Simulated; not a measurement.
# How long does CCSD(T) take for CH2NSi?

CH2NSi has 5 atoms, and is taken here with a charge of +1 and with spin multiplicity 1. A run at the CCSD(T)/def2-TZVPP level (132 basis functions) needed 3.4 s, on 2 threads of an Arm Neoverse V2. Every run below took under ten seconds.

Neighbour distances: Si–N 1.90 Å, C–N 1.14 Å, Si–H 1.51 Å, C–H 1.08 Å. Single points, run with an electronic-structure code. Settings: def2-TZVPP (132 functions). Hardware for each run: 2 threads of an Arm Neoverse V2.

| Method | Energy (hartree) | Correlation energy (hartree) | HOMO–LUMO gap (eV) | Wall time | Notes |
| --- | --- | --- | --- | --- | --- |
| PBE-D4 | −382.97909 | – | – | 0.70 s |  |
| r²SCAN-D4 | −383.15096 | – | – | 1.6 s |  |
| B3LYP-D4 | −383.26922 | – | – | 1.1 s |  |
| PBE0-D4 | −383.00258 | – | 4.08 | 0.90 s |  |
| ωB97M-V | −383.19503 | – | – | 3.2 s |  |
| CCSD(T) | −382.60877 | −0.46570 | – | 3.4 s | 7 frozen orbitals |

On like hardware and at like settings, ωB97M-V took about 1.9 times as long as r²SCAN-D4, and CCSD(T) about 2.1 times. No ratio to r²SCAN-D4 is drawn for PBE0-D4, because of a very short run.

The CCSD(T) run was launched with `dft run in.yaml --threads 2 --pin off --events-out ev --progress --plain --max-ram 4352MiB`.

Each time is the wall time of a single run on a host shared with other jobs, which makes it rough. The times of the program are those of a development build of December 2026. Unless noted, its times include a search for a lower state from other starts. Results belong to these settings; their convergence is not shown here.
